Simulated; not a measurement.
# C2FZn at 3 levels of theory: results, times and hardware

C2FZn (SMILES [C]#[C][Zn][F]) has 4 atoms, and is taken here as neutral and with spin multiplicity 2. A run at the CCSD(T)/def2-SVP level (73 basis functions) needed 14 s, on 1 thread of an Arm Neoverse V2.

Neighbour distances: Zn–F 1.73 Å, Zn–C 1.86 Å, C–C 1.23 Å. Single points, computed with an electronic-structure code. Settings: unrestricted. Hardware for each run: 1 thread of an Arm Neoverse V2.

| Method | Basis | Energy (hartree) | Correlation energy (hartree) | Wall time | Notes |
| --- | --- | --- | --- | --- | --- |
| MP2 | def2-TZVPP (157 functions) | −1954.25253 | −1.31322 | 20 s | 8 frozen orbitals |
| CCSD(T) | def2-SVP (73 functions) | −1953.24836 | −0.77053 | 14 s | 8 frozen orbitals |

No cost ratio is given, since the runs differ in settings. ⟨S²⟩ of the unrestricted determinant reaches 1.20, against 0.75 for a pure spin state.

Another geometry was used too. Neighbour distances: Zn–F 1.70 Å, Zn–C 1.92 Å, C–C 1.19 Å. Single point, computed with an electronic-structure code. Settings: def2-SVP (73 functions); unrestricted; no search from other starts. r²SCAN-D4 took 4.5 s on 1 thread of an Arm Neoverse V2. Result: energy −1954.79881 hartree.

The CCSD(T)/def2-SVP run was launched with `dft run input.yaml --threads 1 --pin off --max-ram 2610MiB --events-out events.jsonl --progress --plain --runs-dir runs`.

Each time is the wall time of a single run on a shared host, where other jobs can slow it. The times of the program are those of a development build of December 2026. Unless noted, its times include a search for a lower state from other starts. The results hold for the settings shown, and need not be converged.
